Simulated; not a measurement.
# GaSi47C47: results and run times by method

The system is a supercell of composition GaSi47C47 with a charge of +1 per cell. A run at the HSE06 level (95 atoms, 1×1×1 shifted k mesh) took 71 s, on 8 threads of an Intel Xeon 6975P-C (Granite Rapids), building on an earlier run.

Cell: 95 atoms, edges of 10.718, 10.718 and 10.129 Å, angles of 90°, 90° and 120°, 10.61 Å³ per atom. Single points with forces, computed with an electronic-structure code. Settings: no spin polarisation.
- PBE (plane waves to 420 eV with PAW (an earlier set); 2×2×2 shifted mesh; started from an earlier run; also populations and analysis of states): 15 s on 8 threads of an Intel Xeon 6975P-C (Granite Rapids); gap 2.03 eV, largest force 0.095 eV/Å
- r²SCAN (plane waves to 500 eV with PAW (an earlier set); 1×1×1 shifted mesh): 8.4 s on 8 threads of an Intel Xeon 6975P-C (Granite Rapids); gap 2.37 eV, largest force 0.220 eV/Å
- HSE06 (plane waves to 420 eV with PAW (an earlier set); 1×1×1 shifted mesh; started from an earlier run; also populations and analysis of states): 71 s on 8 threads of an Intel Xeon 6975P-C (Granite Rapids); gap 2.98 eV, largest force 0.291 eV/Å
- HSE06 (plane waves to 420 eV with PAW (an earlier set); 1×1×1 shifted mesh; started from an earlier run; also populations and analysis of states): 22 s on one NVIDIA H100 GPU and 4 threads of an AMD EPYC 7R13 (Zen 3); gap 2.98 eV, largest force 0.291 eV/Å

No ratio to PBE is drawn for r²SCAN, HSE06 (CPU) or HSE06 (GPU), since the runs differ in hardware or settings.

The HSE06 (CPU) run was launched with `dft run input.yaml --threads 8 --pin off --max-ram 19783MiB --backend cpu --events-out ev --progress --plain --runs-dir out`.

Times are wall-clock times, each measured once on a shared host, where other jobs can slow it. Other jobs may have used the GPU too. The times of the program are those of a development build of December 2026. Gaps lie between the cell's highest filled and lowest empty level on the k mesh. Results belong to these settings; their convergence is not shown here.
